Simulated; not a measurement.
# How long does CCSD(T) take for Ga2HO?

Ga2HO has 4 atoms, and is taken here as neutral and with spin multiplicity 2. A run at the CCSD(T)/cc-pVDZ level (73 basis functions) took 1.8 min, on 1 thread of an Arm Neoverse V1. Every run below took under five minutes.

Neighbour distances: Ga–Ga 2.35 Å, Ga–O 1.84 Å, Ga–H 1.57 Å. Single points, computed with an electronic-structure code. Settings: cc-pVDZ (73 functions). Hardware for each run: 1 thread of an Arm Neoverse V1.

| Method | Energy (hartree) | Correlation energy (hartree) | Wall time | Notes |
| --- | --- | --- | --- | --- |
| HF | −3921.81443 | – | 45 s | unrestricted |
| CCSD(T) | −3922.13337 | −0.35580 | 1.8 min | 29 frozen orbitals; restricted open-shell |

No cost ratio is given, since the runs differ in settings. ⟨S²⟩ of the unrestricted determinant reaches 1.70, against 0.75 for a pure spin state. The T1 diagnostic reaches 0.063, so coupled cluster is less dependable here than usual.

The CCSD(T) run was launched with `dft run in.yaml --threads 1 --pin off --events-out ev --progress --plain --max-ram 2393MiB`.

Times are wall-clock times, each measured once on a host shared with other jobs, which makes it rough. The times of the program are those of a development build of December 2026. Unless noted, its times include a search for a lower state from other starts. Results belong to these settings; their convergence is not shown here.
